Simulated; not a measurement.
How long does r²SCAN take for HfPd2N4?

The system is a crystal of composition HfPd2N4. A run at the r²SCAN level (14 atoms, 8×8×8 k mesh) needed 77 s, on 1 thread of an Intel Xeon 6975P-C (Granite Rapids). Every run below took under five minutes.

Cell: 14 atoms, space group I-42d, edges of 6.391 Å, angles of 97.5°, 97.5° and 137.7°, 11.71 Å³ per atom. Single points with forces and stress, computed with an electronic-structure code. Settings: an 8×8×8 k mesh; no spin polarisation. Hardware for each run: 1 thread of an Intel Xeon 6975P-C (Granite Rapids).

Method  Basis        Gap (eV)  Pressure (GPa)  Largest force (eV/Å)  Wall time  Notes
PBE     PAW, 420 eV  none      0.0             0.005                 4.1 min    also bands on a path, DOS, populations and fields on a grid
r²SCAN  PAW, 500 eV  none      −4.1            0.178                 77 s

No cost ratio is given, since the runs differ in settings.

The r²SCAN run was launched with:
    dft run input.yaml --threads 1 --pin off --max-ram 2560MiB --backend cpu --events-out ev --progress --plain --runs-dir out

Times are wall-clock times, each measured once on a host shared with other jobs, which makes it rough. The program was a development build of December 2026, and later builds may differ in speed. Results belong to these settings; their convergence is not shown here.
